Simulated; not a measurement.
# Mo17CuS35: results and run times by method

The system is a supercell of composition Mo17CuS35 with a charge of +1 per cell. A run at the HSE06 level (53 atoms, 1×1×1 shifted k mesh) took 68 s, on one NVIDIA H100 GPU and 2 threads of an AMD EPYC 7R13 (Zen 3), building on an earlier run. Every run below took under five minutes.

Cell: 53 atoms, edges of 9.367, 9.367 and 12.083 Å, angles of 90°, 90° and 120°, 17.32 Å³ per atom. Single points with forces, computed with an electronic-structure code. Settings: a 1×1×1 shifted k mesh; spin-polarised; total moment held. Each one ran with one NVIDIA H100 GPU and 2 threads of an AMD EPYC 7R13 (Zen 3).

| Method | Basis | Gap (eV) | Largest force (eV/Å) | Net moment (μB) | Wall time | Notes |
| --- | --- | --- | --- | --- | --- | --- |
| PBE | PAW (an earlier set), 550 eV | 0.23 | 0.025 | 2.00 | 27 s |  |
| r²SCAN | PAW (an earlier set), 500 eV | 0.36 | 0.256 | 2.00 | 9.4 s |  |
| HSE06 | PAW (an earlier set), 420 eV | – | 0.623 | – | 68 s | started from an earlier run; also populations, field gradients and analysis of states |

No ratio to PBE is drawn for r²SCAN or HSE06, since the runs differ in settings. At one k point in this cell, the results of HSE06 may be off.

Each time is the wall time of a single run on a host shared with other jobs, which makes it rough. Other jobs may have used the GPU too. The times of the program are those of a development build of December 2026. With spin, its times can include a search for a lower state. Gaps lie between the cell's highest filled and lowest empty level on the k mesh. The 1×1×1 mesh is coarse, and a denser one would cost more. Results belong to these settings; their convergence is not shown here.
